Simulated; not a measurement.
# The cost of calculations on Sn2O4

Sn2O4 has 6 atoms, and is taken here with a charge of +1 and with spin multiplicity 2. A run at the CCSD(T)/def2-SVP level (108 basis functions) needed 71 s, on 4 threads of an Arm Neoverse V2, building on an earlier run. Every run below took under five minutes.

Neighbour distances: Sn–Sn 3.28 Å, Sn–O 1.98 to 2.41 Å, O–O 1.39 to 1.51 Å. Single points, run with an electronic-structure code. Settings: unrestricted; no search from other starts; core potential. Each run used 4 threads of an Arm Neoverse V2.
- PBE-D4 (def2-TZVP, 224 functions; started from an earlier run): 4.5 s; energy −728.99834 hartree
- PBE0-D4 (def2-TZVP, 224 functions): 9.5 s; energy −728.94859 hartree
- B2PLYP (def2-TZVP, 224 functions; 12 frozen orbitals; started from an earlier run): 14 s; energy −728.65669 hartree
- CCSD(T) (def2-SVP, 108 functions; 12 frozen orbitals; started from an earlier run): 71 s; energy −726.44246 hartree, correlation energy −0.97340 hartree

No ratio to PBE-D4/def2-TZVP is drawn for PBE0-D4/def2-TZVP, B2PLYP/def2-TZVP or CCSD(T)/def2-SVP, because of different settings or a start from an earlier run. The T1 diagnostic reaches 0.050, so coupled cluster is less dependable here than usual.

The CCSD(T)/def2-SVP run was launched with `dft run in.yaml --threads 4 --pin off --events-out ev --progress --plain --max-ram 8704MiB`.

Times are wall-clock times, each measured once on a shared host, where other jobs can slow it. The program was a development build of December 2026, and later builds may differ in speed. The results hold for the settings shown, and need not be converged.
